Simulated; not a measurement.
The cost of calculations on Cd27BTe26

The system is a supercell of composition Cd27BTe26 with a charge of −3 per cell. A run at the HSE06 level (54 atoms, 1×1×1 shifted k mesh) finished in 64 s, on one NVIDIA H100 GPU and 2 threads of an AMD EPYC 7R13 (Zen 3), building on an earlier run.

Cell: 54 atoms, edges of 13.908 Å, angles of 60°, 35.23 Å³ per atom. Single points with forces, run with an electronic-structure code. Settings: no spin polarisation. Each run used one NVIDIA H100 GPU and 2 threads of an AMD EPYC 7R13 (Zen 3).

Method  Basis                         k mesh         Gap (eV)  Largest force (eV/Å)  Wall time  Notes
PBE     PAW (an earlier set), 420 eV  2×2×2 shifted  0.68      0.129                 31 s       started from an earlier run; also populations and analysis of states
r²SCAN  PAW (an earlier set), 500 eV  2×2×2 shifted  0.92      0.201                 11 s
HSE06   PAW (an earlier set), 420 eV  1×1×1 shifted  –         0.135                 64 s       started from an earlier run; also populations and analysis of states

No ratio to PBE is drawn for r²SCAN or HSE06, since the runs differ in settings. At one k point in this cell, the results of HSE06 may be off.

Each time is the wall time of a single run on a host shared with other jobs, which makes it rough. Other jobs may have used the GPU too. The program was a development build of December 2026, and later builds may differ in speed. Gaps lie between the cell's highest filled and lowest empty level on the k mesh. The results hold for the settings shown, and need not be converged.
